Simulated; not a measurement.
# The cost of calculations on Ga3Al

The system is a crystal of composition Ga3Al. A run at the r²SCAN level (4 atoms, 16×16×16 k mesh) took 3.9 min, on 1 thread of an Intel Xeon Platinum 8375C (Ice Lake). Every run below took under five minutes.

Cell: 4 atoms, space group I4/mmm, edges of 5.260 Å, angles of 134.6°, 134.6° and 66.2°, 18.19 Å³ per atom. Single points with forces, stress, bands on a path, DOS, Bader charges, populations and fields on a grid, run with an electronic-structure code. Settings: a 16×16×16 k mesh; no spin polarisation. Each run used 1 thread of an Intel Xeon Platinum 8375C (Ice Lake).
- PBE (plane waves to 420 eV with PAW): 95 s; no gap, pressure 0.0 GPa
- r²SCAN (plane waves to 500 eV with PAW): 3.9 min; no gap, pressure −3.2 GPa

No ratio is drawn from the two times, since the runs differ in settings.

The r²SCAN run was launched with `dft run input.yaml --threads 1 --pin off --max-ram 2560MiB --backend cpu --events-out ev --progress --plain --runs-dir out`.

Each time is the wall time of a single run on a host shared with other jobs, which makes it rough. The times of the program are those of a development build of December 2026. Results belong to these settings; their convergence is not shown here.
